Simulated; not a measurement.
# C5H4BNS at 3 levels of theory: results, times and hardware

C5H4BNS (SMILES Bc1cnc(C#C)s1) has 12 atoms, and is taken here as neutral and with spin multiplicity 1. A run at the CCSD(T)/def2-SVP level (136 basis functions) took 89 s, on 2 threads of an AMD EPYC (Zen 3). Every run below took under five minutes.

Neighbour distances include: C–S 1.73 Å, C–N 1.32 to 1.34 Å, C–C 1.21 to 1.42 Å, B–C 1.52 Å. Single points, computed with an electronic-structure code. Hardware for each run: 2 threads of an AMD EPYC (Zen 3).

| Method | Basis | Energy (hartree) | Correlation energy (hartree) | Wall time | Notes |
| --- | --- | --- | --- | --- | --- |
| MP2 | def2-TZVPP (315 functions) | −669.58608 | −1.23436 | 39 s | 12 frozen orbitals |
| CCSD(T) | def2-SVP (136 functions) | −669.00383 | −1.09633 | 89 s | 12 frozen orbitals |

No ratio is drawn from the two times, since the runs differ in settings.

Another geometry was used too. Neighbour distances include: C–S 1.75 Å, C–N 1.30 to 1.33 Å, C–C 1.20 to 1.40 Å, B–C 1.52 Å. Single point, computed with an electronic-structure code. Settings: def2-SVP (136 functions); no search from other starts. r²SCAN-D4 took 6.3 s on 2 threads of an AMD EPYC (Zen 3). Result: energy −670.12764 hartree, HOMO–LUMO gap 3.28 eV.

The CCSD(T)/def2-SVP run was launched with `dft run input.yaml --threads 2 --pin off --max-ram 5220MiB --events-out events.jsonl --progress --plain --runs-dir runs`.

Times are wall-clock times, each measured once on a host shared with other jobs, which makes it rough. The times of the program are those of a development build of December 2026. Unless noted, its times include a search for a lower state from other starts. Results belong to these settings; their convergence is not shown here.
